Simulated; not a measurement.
# How long does r²SCAN take for C2H9Si2?

C2H9Si2 (SMILES [SiH2+]CC[SiH3]) has 13 atoms, and is taken here with a charge of +1 and with spin multiplicity 1. A run at the r²SCAN-D4/def2-SVP level (109 basis functions) finished in 1.7 s, on 2 threads of an AMD EPYC 7R43 (Zen 3). Every run below took under ten seconds.

Neighbour distances: Si–C 1.87 to 1.94 Å, C–C 1.54 Å, Si–H 1.46 Å, C–H 1.09 to 1.10 Å. Single points, computed with an electronic-structure code. Hardware for each run: 2 threads of an AMD EPYC 7R43 (Zen 3).

| Method | Basis | Energy (hartree) | Wall time | Notes |
| --- | --- | --- | --- | --- |
| r²SCAN-D4 | def2-SVP (109 functions) | −659.93368 | 1.7 s | no search from other starts |
| HF | STO-3G (37 functions) | −651.06190 | 0.18 s |  |

No cost ratio is given, since the runs differ in settings.

The r²SCAN-D4/def2-SVP run was launched with `dft run input.yaml --threads 2 --pin off --max-ram 4350MiB --events-out events.jsonl --progress --plain --runs-dir runs`.

Each time is the wall time of a single run on a shared host, where other jobs can slow it. The times of the program are those of a development build of December 2026. Unless noted, its times include a search for a lower state from other starts. Results belong to these settings; their convergence is not shown here.
